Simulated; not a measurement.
# Timings for Ga2H: PBE, CCSD(T) and more

Ga2H has 3 atoms, and is taken here with a charge of −1 and with spin multiplicity 3, which need not be its ground state. A run at the CCSD(T)/def2-TZVPPD level (125 basis functions) took 7.5 s, on 4 threads of an Arm Neoverse V2, building on an earlier run. Every run below took under ten seconds.

Neighbour distances: Ga–Ga 2.43 Å, Ga–H 1.64 Å. Single points, run with an electronic-structure code. Settings: unrestricted; no search from other starts; started from an earlier run. Each run used 4 threads of an Arm Neoverse V2.

| Method | Basis | Energy (hartree) | Correlation energy (hartree) | Wall time | Notes |
| --- | --- | --- | --- | --- | --- |
| PBE-D4 | def2-TZVPD (117 functions) | −3849.72937 | – | 1.0 s |  |
| r²SCAN-D4 | def2-TZVPD (117 functions) | −3850.28662 | – | 2.4 s |  |
| HF | def2-TZVPD (117 functions) | −3847.06428 | – | 1.1 s |  |
| BHLYP-D4 | def2-TZVPD (117 functions) | −3850.25100 | – | 1.8 s |  |
| HSE06-D4 | def2-TZVPD (117 functions) | −3849.80018 | – | 1.7 s |  |
| ωB97M-V | def2-TZVPD (117 functions) | −3850.08599 | – | 5.5 s |  |
| MP2 | def2-TZVPD (117 functions) | −3847.48853 | −0.42425 | 1.1 s | 18 frozen orbitals |
| RPA@PBE | def2-TZVPD (117 functions) | −3847.68702 | −0.67781 | 1.4 s | 18 frozen orbitals |
| CCSD(T) | def2-TZVPPD (125 functions) | −3847.51922 | −0.45483 | 7.5 s | 18 frozen orbitals |

No ratio to PBE-D4/def2-TZVPD is drawn for the higher levels, because of different settings or a start from an earlier run. The highest filled level lies above zero in at least one run, where the extra charge is then held only by the finite basis.

The CCSD(T)/def2-TZVPPD run was launched with `dft run in.yaml --threads 4 --pin off --events-out ev --progress --plain --max-ram 3916MiB`.

Times are wall-clock times, each measured once on a host shared with other jobs, which makes it rough. The program was a development build of December 2026, and later builds may differ in speed. The results hold for the settings shown, and need not be converged.
